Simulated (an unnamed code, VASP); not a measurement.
# What r²SCAN cost for MoSn

The system is a crystal of composition MoSn. A run at the r²SCAN level (2 atoms, 6×6×6 k mesh) needed 2.8 s in the unnamed code, on 1 thread of an Intel Xeon Platinum 8259CL (Cascade Lake).

Starting cell: 2 atoms, space group Fm-3m, edges of 3.930 Å, angles of 60°, 21.46 Å³ per atom. Relaxation of cell and atoms, computed with VASP 6.6.1. Further output: populations. Settings: plane waves to 500 eV with PAW (Mo_sv, Sn_d); an 18×18×18 k mesh; spin-polarised; PBE. Result: relaxed volume 21.58 Å³/atom, no gap, net moment 1.74 μB.

Another cell: 2 atoms, space group Fm-3m, edges of 3.886 Å, angles of 60°, 20.75 Å³ per atom. Single point with forces and stress, run with the unnamed code. Settings: plane waves to 500 eV with PAW; a 6×6×6 k mesh; no spin polarisation. r²SCAN took 2.8 s on 1 thread of an Intel Xeon Platinum 8259CL (Cascade Lake). Result: no gap, pressure −0.4 GPa.

The r²SCAN run was launched with `dft run input.yaml --threads 1 --pin off --max-ram 2560MiB --backend cpu --events-out ev --progress --plain --runs-dir out`.

Times are wall-clock times, each measured once on a host shared with other jobs, which makes it rough. The times of the unnamed code are those of a development build of December 2026. Results belong to these settings; their convergence is not shown here.
